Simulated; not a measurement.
Timings for WN2: PBE, CCSDT(Q) and more

WN2 has 3 atoms, and is taken here as neutral and with spin multiplicity 1. A run at the CCSDT(Q)/def2-SVP level (60 basis functions) took 57 s, on 1 thread of an Intel Xeon 6975P-C (Granite Rapids).

Neighbour distances: W–N 1.68 to 1.72 Å. Single points, computed with an electronic-structure code. Settings: def2-SVP (60 functions); core potential. Each run used 1 thread of an Intel Xeon 6975P-C (Granite Rapids).

Method          Energy (hartree)  Correlation energy (hartree)  Dipole (D)  Wall time  Notes
PBE             −176.32862        –                             –           6.0 s      unrestricted
r²SCAN          −176.37021        –                             4.52        14 s       unrestricted; also forces
HF              −175.06752        –                             –           2.8 s      unrestricted
B3LYP           −176.40648        –                             –           6.5 s      unrestricted
BHLYP           −176.15897        –                             –           11 s       unrestricted
r²SCAN0         −176.27156        –                             –           15 s       unrestricted
B2PLYP          −176.08891        –                             –           14 s       6 frozen orbitals; unrestricted
RPA@PBE         −175.75108        −0.76806                      –           8.5 s      6 frozen orbitals; unrestricted
SC-NEVPT2(8,8)  −175.54555        –                             –           10 s       frozen core
CCSD(T)         −175.54167        −0.58155                      –           7.5 s      6 frozen orbitals
CCSDT(Q)        −175.54900        −0.58887                      –           57 s       6 frozen orbitals

On like hardware and at like settings, CCSD(T) took about 0.75 times as long as SC-NEVPT2(8,8), and CCSDT(Q) about 5.6 times. A ratio under one can come from fewer iterations or a quieter host. ⟨S²⟩ of the unrestricted determinant reaches 2.21, against 0.00 for a pure spin state. CCSDT(Q) lies 7.33 millihartree below CCSD(T). The T1 diagnostic reaches 0.063, so coupled cluster is less dependable here than usual.

The CCSDT(Q) run was launched with:
    dft run in.yaml --threads 1 --pin off --events-out ev --progress --plain --max-ram 2393MiB

Times are wall-clock times, each measured once on a host shared with other jobs, which makes it rough. The times of the program are those of a development build of December 2026. Unless noted, its times include a search for a lower state from other starts. Results belong to these settings; their convergence is not shown here.
